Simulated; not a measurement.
# Timings for C2H8F2N2Si: PBE, CCSD(T) and more

C2H8F2N2Si (SMILES CN[Si](F)(F)NC) has 15 atoms, and is taken here as neutral and with spin multiplicity 1. A run at the CCSD(T)/def2-TZVPP level (340 basis functions) finished in 8.5 s, on one NVIDIA H100 GPU and 2 threads of an AMD EPYC 7R13 (Zen 3).

Neighbour distances include: Si–F 1.59 Å, Si–N 1.68 Å, C–N 1.45 Å, N–H 1.01 Å. Single points, computed with an electronic-structure code. Each one ran with one NVIDIA H100 GPU and 2 threads of an AMD EPYC 7R13 (Zen 3).

| Method | Basis | Energy (hartree) | Correlation energy (hartree) | HOMO–LUMO gap (eV) | Dipole (D) | Wall time | Notes |
| --- | --- | --- | --- | --- | --- | --- | --- |
| PBE-D4 | def2-TZVPP (340 functions) | −679.51379 | – | 5.83 | 2.59 | 2.8 s | also forces |
| r²SCAN-D4 | def2-TZVPP (340 functions) | −679.87965 | – | 6.81 | 2.63 | 3.3 s | also forces |
| B3LYP-D4 | def2-TZVPP (340 functions) | −680.13958 | – | 7.52 | 2.66 | 3.2 s | also forces |
| PBE0-D4 | def2-TZVPP (340 functions) | −679.56492 | – | 8.10 | – | 2.4 s |  |
| ωB97X-V | def2-TZVPP (340 functions) | −679.92448 | – | 12.44 | – | 4.0 s |  |
| B2PLYP | def2-TZVPP (340 functions) | −679.71149 | – | – | – | 3.5 s | 11 frozen orbitals |
| MP2 | def2-QZVPP (652 functions) | −679.01903 | −1.49380 | – | – | 5.5 s | 11 frozen orbitals |
| CCSD(T) | def2-TZVPP (340 functions) | −678.96914 | −1.47271 | – | – | 8.5 s | 11 frozen orbitals |

No ratio to PBE-D4/def2-TZVPP is drawn for the higher levels, because of different settings or a GPU on a shared host.

Neighbour distances include: Si–F 1.59 Å, Si–N 1.68 Å, C–N 1.45 Å, N–H 1.01 Å. Single points, run with an electronic-structure code. Settings: def2-TZVPP (340 functions). Each run used 4 threads of an Intel Xeon 6975P-C (Granite Rapids).

| Method | Energy (hartree) | Correlation energy (hartree) | HOMO–LUMO gap (eV) | Wall time | Notes |
| --- | --- | --- | --- | --- | --- |
| BLYP-D4 | −680.01365 | – | 5.67 | 2.6 s |  |
| RPA@PBE | −679.59822 | −2.18183 | – | 7.0 s | 11 frozen orbitals |

At the same numerical settings on the same kind of machine, RPA@PBE took about 2.7 times as long as BLYP-D4.

The CCSD(T)/def2-TZVPP run was launched with `dft run in.yaml --threads 2 --pin off --events-out ev --progress --plain --max-ram 22528MiB --backend cuda --devices 0, --max-vram 18GiB`.

Times are wall-clock times, each measured once on a host shared with other jobs, which makes it rough. Other jobs may have used the GPU too. The program was a development build of December 2026, and later builds may differ in speed. Unless noted, its times include a search for a lower state from other starts. The results hold for the settings shown, and need not be converged.
